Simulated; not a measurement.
How long does CCSD(T) take for C3H5Al?

C3H5Al (SMILES C=[C]1[CH2][AlH]1) has 9 atoms, and is taken here as neutral and with spin multiplicity 1. A run at the CCSD(T)/def2-TZVPP level (205 basis functions) finished in 62 s, on 2 threads of an Arm Neoverse V1.

Neighbour distances: Al–C 1.88 to 1.92 Å, C–C 1.33 to 1.54 Å, Al–H 1.58 Å, C–H 1.09 to 1.10 Å. Single points, run with an electronic-structure code.

Method     Basis                       Energy (hartree)  Correlation energy (hartree)  HOMO–LUMO gap (eV)  Wall time  Hardware                                                Notes
LDA        def2-TZVPP (205 functions)  −357.54541        –                             2.74                1.6 s      2 threads, Arm Neoverse V1
revPBE-D4  def2-TZVPP (205 functions)  −359.64004        –                             2.90                2.5 s      2 threads, Arm Neoverse V1
B97M-V     def2-TZVPP (205 functions)  −359.65521        –                             3.25                12 s       2 threads, Arm Neoverse V1
r²SCAN-D4  def2-TZVPP (205 functions)  −359.60452        –                             –                   2.7 s      2 threads, Intel Xeon Platinum 8488C (Sapphire Rapids)
HSE06-D4   def2-TZVPP (205 functions)  −359.43334        –                             3.97                3.7 s      2 threads, Arm Neoverse V1
PBE0-D4    def2-TZVPP (205 functions)  −359.44675        –                             4.74                3.2 s      2 threads, Arm Neoverse V1
ωB97X-V    def2-TZVPP (205 functions)  −359.62617        –                             8.95                10 s       2 threads, Arm Neoverse V1
PBE-QIDH   def2-TZVPP (205 functions)  −359.33039        –                             –                   7.0 s      2 threads, Arm Neoverse V1                              8 frozen orbitals
MP2        def2-QZVPP (391 functions)  −358.98800        −0.60132                      –                   23 s       2 threads, Arm Neoverse V1                              8 frozen orbitals
RPA@PBE    def2-TZVPP (205 functions)  −359.29180        −0.95976                      –                   7.5 s      2 threads, Arm Neoverse V1                              8 frozen orbitals
CCSD(T)    def2-TZVPP (205 functions)  −359.00148        −0.62688                      –                   62 s       2 threads, Arm Neoverse V1                              8 frozen orbitals

With matching settings and hardware, PBE-QIDH/def2-TZVPP took about 4.5 times as long as LDA/def2-TZVPP, RPA@PBE/def2-TZVPP about 4.8 times and CCSD(T)/def2-TZVPP about 39 times. No ratio to LDA/def2-TZVPP is drawn for r²SCAN-D4/def2-TZVPP or MP2/def2-QZVPP, since the runs differ in hardware or settings.

The CCSD(T)/def2-TZVPP run was launched with:
    dft run in.yaml --threads 2 --pin off --events-out ev --progress --plain --max-ram 4352MiB

Each time is the wall time of a single run on a shared host, where other jobs can slow it. The program was a development build of December 2026, and later builds may differ in speed. Unless noted, its times include a search for a lower state from other starts. The results hold for the settings shown, and need not be converged.
